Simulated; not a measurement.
# What HF and r²SCAN cost for C3H3ClF2

C3H3ClF2 (SMILES Cl.FC#CCF) has 9 atoms, and is taken here as neutral and with spin multiplicity 1. A run at the r²SCAN-D4/def2-SVP level (103 basis functions) took 1.5 s, on 2 threads of an Arm Neoverse V2. Every run below took under ten seconds.

Neighbour distances: C–F 1.28 to 1.38 Å, C–C 1.20 to 1.45 Å, Cl–H 1.28 Å, C–H 1.10 Å. No bond of normal length joins C3H2F2 and HCl, which come within 2.13 Å. Single points, run with an electronic-structure code. Each run used 2 threads of an Arm Neoverse V2.

| Method | Basis | Energy (hartree) | Wall time | Notes |
| --- | --- | --- | --- | --- |
| r²SCAN-D4 | def2-SVP (103 functions) | −775.32511 | 1.5 s | no search from other starts |
| HF | STO-3G (37 functions) | −764.47411 | 0.12 s |  |

No cost ratio is given, since the runs differ in settings.

The r²SCAN-D4/def2-SVP run was launched with `dft run input.yaml --threads 2 --pin off --max-ram 4350MiB --events-out events.jsonl --progress --plain --runs-dir runs`.

Each time is the wall time of a single run on a shared host, where other jobs can slow it. The program was a development build of December 2026, and later builds may differ in speed. Unless noted, its times include a search for a lower state from other starts. Results belong to these settings; their convergence is not shown here.
